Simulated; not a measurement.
# The cost of calculations on C5H4ClNS

C5H4ClNS (SMILES Sc1ccc(Cl)nc1) has 12 atoms, and is taken here as neutral and with spin multiplicity 1. A run at the CCSD(T)/def2-SVP level (140 basis functions) finished in 23 s, on 4 threads of an Arm Neoverse V1. Every run below took under a minute.

Neighbour distances include: C–Cl 1.75 Å, C–S 1.76 Å, C–N 1.32 to 1.33 Å, C–C 1.39 to 1.41 Å. Single points, run with an electronic-structure code. Each run used 4 threads of an Arm Neoverse V1.

| Method | Basis | Energy (hartree) | Correlation energy (hartree) | Wall time | Notes |
| --- | --- | --- | --- | --- | --- |
| MP2 | def2-TZVPP (326 functions) | −1104.59085 | −1.34267 | 9.9 s | 16 frozen orbitals |
| CCSD(T) | def2-SVP (140 functions) | −1103.84234 | −1.16504 | 23 s | 16 frozen orbitals |

No cost ratio is given, since the runs differ in settings.

Another geometry was used too. Neighbour distances include: C–Cl 1.72 Å, C–S 1.76 Å, C–N 1.32 Å, C–C 1.38 to 1.40 Å. Single point, run with an electronic-structure code. Settings: def2-SVP (140 functions); no search from other starts. r²SCAN-D4 took 2.0 s on 4 threads of an Arm Neoverse V1. Result: energy −1105.43425 hartree.

The CCSD(T)/def2-SVP run was launched with `dft run input.yaml --threads 4 --pin off --max-ram 7830MiB --events-out events.jsonl --progress --plain --runs-dir runs`.

Each time is the wall time of a single run on a host shared with other jobs, which makes it rough. The times of the program are those of a development build of December 2026. Unless noted, its times include a search for a lower state from other starts. The results hold for the settings shown, and need not be converged.
